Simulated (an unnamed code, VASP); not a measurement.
What r²SCAN cost for LaCO

The system is a crystal of composition LaCO. A relaxation of cell and atoms at the r²SCAN+rVV10 level (6 atoms, 12×12×4 k mesh) finished in 2.5 min in the unnamed code, on 2 threads of an Arm Neoverse V1.

Starting cell: 6 atoms, space group P6_3mc, edges of 3.900, 3.900 and 6.842 Å, angles of 90°, 90° and 120°, 15.02 Å³ per atom. Relaxation of cell and atoms, computed with the unnamed code. Settings: plane waves to 500 eV with PAW; a 12×12×4 k mesh; no spin polarisation. r²SCAN+rVV10 took 2.5 min on 2 threads of an Arm Neoverse V1. Result: relaxed volume 15.46 Å³/atom, no gap.

The cell is the same as at the start above. Single point with forces and stress, computed with VASP 6.6.1. Settings: plane waves to 600 eV with PAW (C, La, O); a 9×9×2 k mesh; no spin polarisation; PBEsol. Result: no gap, pressure −0.2 GPa, largest force 0.007 eV/Å.

The r²SCAN+rVV10 run was launched with:
    dft run input.yaml --threads 2 --pin off --max-ram 2211MiB --backend cpu --events-out ev --progress --plain --runs-dir out

Times are wall-clock times, each measured once on a host shared with other jobs, which makes it rough. The unnamed code was a development build of December 2026, and later builds may differ in speed. The 9×9×2 mesh is coarse. Results belong to these settings; their convergence is not shown here.
